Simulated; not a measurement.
# What PBE and CCSD(T) cost for CH6NSi

CH6NSi has 9 atoms, and is taken here with a charge of −1 and with spin multiplicity 1. A run at the CCSD(T)/def2-TZVPPD level (224 basis functions) needed 2.1 min, on 2 threads of an Arm Neoverse V2. Every run below took under five minutes.

Neighbour distances include: Si–N 2.04 Å, C–N 1.47 Å, Si–H 1.55 Å, N–H 1.01 Å. Single points, computed with an electronic-structure code. Settings: def2-TZVPPD (224 functions). Each one ran with 2 threads of an Arm Neoverse V2.

| Method | Energy (hartree) | Correlation energy (hartree) | HOMO–LUMO gap (eV) | Wall time | Notes |
| --- | --- | --- | --- | --- | --- |
| PBE-D4 | −385.65605 | – | – | 4.9 s |  |
| r²SCAN-D4 | −385.83297 | – | – | 11 s |  |
| B3LYP-D4 | −385.96263 | – | – | 7.0 s |  |
| PBE0-D4 | −385.68731 | – | 1.42 | 6.0 s |  |
| ωB97M-V | −385.84087 | – | – | 20 s |  |
| CCSD(T) | −385.27654 | −0.60956 | – | 2.1 min | 7 frozen orbitals |

At the same numerical settings on the same kind of machine, r²SCAN-D4 took about 2.1 times as long as PBE-D4, ωB97M-V about 4.1 times and CCSD(T) about 25 times. The highest filled level lies above zero in at least one run, where the extra charge is then held only by the finite basis.

The CCSD(T) run was launched with `dft run in.yaml --threads 2 --pin off --events-out ev --progress --plain --max-ram 4352MiB`.

Times are wall-clock times, each measured once on a host shared with other jobs, which makes it rough. The program was a development build of December 2026, and later builds may differ in speed. Unless noted, its times include a search for a lower state from other starts. Results belong to these settings; their convergence is not shown here.
